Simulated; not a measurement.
# The cost of calculations on Be3P2

The system is a crystal of composition Be3P2. A run at the r²SCAN level (10 atoms, 4×4×4 k mesh) needed 6.7 s, on 1 thread of a virtual AMD Turin (Zen 5). Every run below took under ten seconds.

Cell: 10 atoms, space group Pn-3m, edges of 5.078 Å, angles of 90°, 13.10 Å³ per atom. Single points with forces and stress, computed with an electronic-structure code. Settings: a 4×4×4 k mesh; no spin polarisation.

| Method | Basis | Gap (eV) | Pressure (GPa) | Wall time | Hardware |
| --- | --- | --- | --- | --- | --- |
| PBE | PAW, 420 eV | 0.21 | 0.1 | 5.0 s | 1 thread, Intel Xeon Platinum 8259CL (Cascade Lake) |
| r²SCAN | PAW, 500 eV | 0.49 | 0.0 | 6.7 s | 1 thread, virtual AMD Turin (Zen 5) |

No ratio is drawn from the two times, since the runs differ in hardware and settings.

The r²SCAN run was launched with `dft run input.yaml --threads 1 --pin off --max-ram 3072MiB --backend cpu --events-out ev --progress --plain --runs-dir out`.

Times are wall-clock times, each measured once on a host shared with other jobs, which makes it rough. The times of the program are those of a development build of December 2026. Gaps are read on the k mesh, which can miss the band edges. The results hold for the settings shown, and need not be converged.
